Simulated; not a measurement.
# The cost of calculations on InNH4S

InNH4S has 7 atoms, and is taken here as neutral and with spin multiplicity 1. A run at the r²SCAN-D4/def2-SVP level (78 basis functions) took 4.2 s, on 1 thread of an Intel Xeon at 2.5 GHz (Skylake/Cascade Lake). Every run below took under ten seconds.

Neighbour distances: In–S 2.56 Å, S–H 1.32 Å, N–H 1.02 Å. No bond of normal length joins InHS and NH3, which come within 2.69 Å. Single points, run with an electronic-structure code. Each one ran with 1 thread of an Intel Xeon at 2.5 GHz (Skylake/Cascade Lake).

| Method | Basis | Energy (hartree) | Wall time | Notes |
| --- | --- | --- | --- | --- |
| r²SCAN-D4 | def2-SVP (78 functions) | −645.38751 | 4.2 s | no search from other starts; core potential |
| HF | STO-3G (45 functions) | −6132.09215 | 1.7 s |  |

No ratio is drawn from the two times, since the runs differ in settings.

The r²SCAN-D4/def2-SVP run was launched with `dft run input.yaml --threads 1 --pin off --max-ram 2610MiB --events-out events.jsonl --progress --plain --runs-dir runs`.

Times are wall-clock times, each measured once on a shared host, where other jobs can slow it. The times of the program are those of a development build of December 2026. Unless noted, its times include a search for a lower state from other starts. The results hold for the settings shown, and need not be converged.
